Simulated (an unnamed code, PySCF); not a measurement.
# What MP2 cost for CH2F2Si

CH2F2Si (SMILES [CH2][Si+](F)F) has 6 atoms, and is taken here with a charge of +1 and with spin multiplicity 2. A run at the MP2/def2-TZVPP level (163 basis functions) needed 9.0 s in the unnamed code, on 1 thread of an AMD EPYC (Zen 3).

Neighbour distances: Si–F 1.56 Å, Si–C 1.78 Å, C–H 1.10 Å. Single points, run with the unnamed code. Settings: unrestricted. Each one ran with 1 thread of an AMD EPYC (Zen 3).
- PBE0 (def2-TZVPD, 178 functions; also forces): 19 s; energy −527.98442 hartree
- MP2 (def2-TZVPP, 163 functions; 8 frozen orbitals): 9.0 s; energy −527.47647 hartree, correlation energy −0.72602 hartree
- CCSD(T) (def2-SVP, 70 functions; 8 frozen orbitals): 18 s; energy −526.91830 hartree, correlation energy −0.59293 hartree

No ratio to PBE0/def2-TZVPD is drawn for MP2/def2-TZVPP or CCSD(T)/def2-SVP, since the runs differ in settings.

Neighbour distances: Si–F 1.56 Å, Si–C 1.78 Å, C–H 1.10 Å. Single points, computed with PySCF 2.14.0 (with in-house routines). Settings: unrestricted; density fitting. Each run used 1 thread of an Arm Neoverse N1.
- BP86-D3(BJ) (6-311+G**, 108 functions): energy −528.31511 hartree
- M06-L (def2-TZVP, 142 functions): energy −528.30134 hartree
- PBE0-D3(BJ) (def2-TZVP, 142 functions): energy −527.98662 hartree

No ratio to BP86-D3(BJ)/6-311+G** is drawn for M06-L/def2-TZVP or PBE0-D3(BJ)/def2-TZVP, since the runs differ in settings.

The MP2/def2-TZVPP run was launched with `dft run input.yaml --threads 1 --pin off --max-ram 2610MiB --events-out events.jsonl --progress --plain --runs-dir runs`.

Each time is the wall time of a single run on a shared host, where other jobs can slow it. The times of the unnamed code are those of a development build of December 2026. Unless noted, its times include a search for a lower state from other starts. The results hold for the settings shown, and need not be converged.
